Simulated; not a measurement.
What r²SCAN and CCSD(T) cost for C6H3ClTi

C6H3ClTi has 11 atoms, and is taken here as neutral and with spin multiplicity 1. A run at the CCSD(T)/def2-SVP level (148 basis functions) finished in 95 s, on 2 threads of an Arm Neoverse V2. Every run below took under five minutes.

Neighbour distances include: Ti–Cl 2.20 Å, Ti–C 1.93 to 2.09 Å, C–C 1.21 to 1.53 Å, Ti–H 1.69 Å. Single points, computed with an electronic-structure code. Each one ran with 2 threads of an Arm Neoverse V2.

Method   Basis                       Energy (hartree)  Correlation energy (hartree)  Wall time  Notes
MP2      def2-TZVPP (334 functions)  −1538.33133       −1.54088                      31 s       16 frozen orbitals
CCSD(T)  def2-SVP (148 functions)    −1537.55039       −1.29880                      95 s       16 frozen orbitals

No ratio is drawn from the two times, since the runs differ in settings.

Another geometry was used too. Neighbour distances include: Ti–Cl 2.15 Å, Ti–C 2.03 to 2.19 Å, C–C 1.20 to 1.58 Å, Ti–H 1.61 Å. Single point, run with an electronic-structure code. Settings: def2-SVP (148 functions); no search from other starts. r²SCAN-D4 took 5.4 s on 2 threads of an Arm Neoverse V2. Result: energy −1539.35505 hartree, HOMO–LUMO gap 2.50 eV.

The CCSD(T)/def2-SVP run was launched with:
    dft run input.yaml --threads 2 --pin off --max-ram 6090MiB --events-out events.jsonl --progress --plain --runs-dir runs

Each time is the wall time of a single run on a host shared with other jobs, which makes it rough. The times of the program are those of a development build of December 2026. Unless noted, its times include a search for a lower state from other starts. The results hold for the settings shown, and need not be converged.
